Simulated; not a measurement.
The cost of calculations on AlB5N6

The system is a crystal of composition AlB5N6. A relaxation of cell and atoms at the r²SCAN level (12 atoms, 6×6×6 k mesh) took 54 s, on 2 threads of a virtual AMD Turin (Zen 5). Every run below took under a minute.

Starting cell: 12 atoms, space group P31m, edges of 4.336, 4.569 and 4.569 Å, angles of 120°, 90° and 90°, 6.53 Å³ per atom. Relaxation of cell and atoms, run with an electronic-structure code. Settings: plane waves to 500 eV with PAW; a 6×6×6 k mesh; no spin polarisation. r²SCAN took 54 s on 2 threads of a virtual AMD Turin (Zen 5). Result: relaxed volume 6.56 Å³/atom, gap 5.73 eV.

Starting cell: 12 atoms, space group P31m, edges of 4.357, 4.591 and 4.591 Å, angles of 120°, 90° and 90°, 6.63 Å³ per atom. Relaxation of cell and atoms, computed with an electronic-structure code. Settings: plane waves to 420 eV with PAW; a 6×6×6 k mesh; no spin polarisation. PBE took 48 s on 2 threads of an Intel Xeon Platinum 8259CL (Cascade Lake). Result: relaxed volume 6.65 Å³/atom, gap 5.17 eV.

The r²SCAN run was launched with:
    dft run input.yaml --threads 2 --pin off --max-ram 5120MiB --backend cpu --events-out ev --progress --plain --runs-dir out

Times are wall-clock times, each measured once on a shared host, where other jobs can slow it. The program was a development build of December 2026, and later builds may differ in speed. Gaps are read on the k mesh, which can miss the band edges. The results hold for the settings shown, and need not be converged.
